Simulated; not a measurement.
# The cost of calculations on B7Si

B7Si has 8 atoms, and is taken here with a charge of −1 and with spin multiplicity 3, which need not be its ground state. A run at the PBE0-D4/def2-TZVPD level (302 basis functions) took 32 s, on 4 threads of an Arm Neoverse V1. Every run below took under a minute.

Neighbour distances: B–Si 1.90 to 2.26 Å, B–B 1.56 to 1.83 Å. Single points, run with an electronic-structure code. Settings: def2-TZVPD (302 functions); unrestricted; no search from other starts. Hardware for each run: 4 threads of an Arm Neoverse V1.

| Method | Energy (hartree) | Wall time | Notes |
| --- | --- | --- | --- |
| PBE-D4 | −462.94701 | 9.5 s | started from an earlier run |
| BHLYP-D4 | −463.22787 | 56 s | started from an earlier run |
| PBE0-D4 | −462.98866 | 32 s |  |

No ratio to PBE-D4 is drawn for BHLYP-D4 or PBE0-D4, because of different settings or a start from an earlier run. The highest filled level lies above zero in at least one run, where the extra charge is then held only by the finite basis.

The PBE0-D4 run was launched with `dft run in.yaml --threads 4 --pin off --events-out ev --progress --plain --max-ram 4787MiB`.

Times are wall-clock times, each measured once on a shared host, where other jobs can slow it. The times of the program are those of a development build of December 2026. The results hold for the settings shown, and need not be converged.
